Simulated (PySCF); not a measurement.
# C6H6 at 9 levels of theory: results, times and hardware

C6H6 (SMILES C=C1C=CC1=C) has 12 atoms, and is taken here as neutral and with spin multiplicity 3, which need not be its ground state. A run at the B2PLYP/def2-SVP level (114 basis functions) finished in 86 s in PySCF, on 1 thread of an Arm Neoverse V2. Every run below took under five minutes.

Neighbour distances: C–C 1.32 to 1.50 Å, C–H 1.07 to 1.08 Å. Single points, run with PySCF 2.14.0. Settings: unrestricted. Hardware for each run: 1 thread of an Arm Neoverse V2.

| Method | Basis | Energy (hartree) | Dipole (D) | Wall time | Notes |
| --- | --- | --- | --- | --- | --- |
| PBE | def2-SVP (114 functions) | −231.54798 | 0.07 | 1.8 min |  |
| revPBE | def2-SVP (114 functions) | −231.79814 | 0.06 | 1.9 min |  |
| M06-L | def2-SVP (114 functions) | −231.82547 | 0.02 | 4.1 min |  |
| r²SCAN | def2-SVP (114 functions) | −231.71450 | 0.02 | 4.5 min |  |
| HF | 3-21G (66 functions) | −229.20555 | 0.07 | 1.1 s |  |
| B3LYP | def2-SVP (114 functions) | −231.85682 | 0.03 | 81 s |  |
| M06-2X | def2-SVP (114 functions) | −231.72941 | 0.11 | 3.7 min |  |
| PBE0 | def2-SVP (114 functions) | −231.57570 | 0.03 | 85 s |  |
| B2PLYP | def2-SVP (114 functions) | −231.58176 | – | 86 s | 6 frozen orbitals |

At the same numerical settings on the same kind of machine, r²SCAN/def2-SVP took about 2.5 times as long as PBE/def2-SVP, PBE0/def2-SVP about 0.79 times and B2PLYP/def2-SVP about 0.80 times. A ratio under one can come from fewer iterations or a quieter host. ⟨S²⟩ of the unrestricted determinant reaches 2.26, against 2.00 for a pure spin state.

The B2PLYP/def2-SVP run was launched with `OMP_NUM_THREADS=1 python input.py`.

Each time is the wall time of a single run on a host shared with other jobs, which makes it rough. Results belong to these settings; their convergence is not shown here.
